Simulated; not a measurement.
# C6H8Br: results and run times by method

C6H8Br has 15 atoms, and is taken here with a charge of +1 and with spin multiplicity 1. A run at the CCSD(T)/def2-SVP level (156 basis functions) finished in 62 s, on 4 threads of an Arm Neoverse V1.

Neighbour distances: C–Br 1.82 Å, C–C 1.30 to 1.52 Å, C–H 1.10 Å. Single points, computed with an electronic-structure code. Each one ran with 4 threads of an Arm Neoverse V1.
- MP2 (def2-TZVPP, 346 functions; 15 frozen orbitals): 13 s; energy −2805.26346 hartree, correlation energy −1.21980 hartree
- CCSD(T) (def2-SVP, 156 functions; 15 frozen orbitals): 62 s; energy −2804.58352 hartree, correlation energy −1.11375 hartree

No ratio is drawn from the two times, since the runs differ in settings.

The CCSD(T)/def2-SVP run was launched with `dft run input.yaml --threads 4 --pin off --max-ram 7830MiB --events-out events.jsonl --progress --plain --runs-dir runs`.

Each time is the wall time of a single run on a host shared with other jobs, which makes it rough. The times of the program are those of a development build of December 2026. Unless noted, its times include a search for a lower state from other starts. The results hold for the settings shown, and need not be converged.
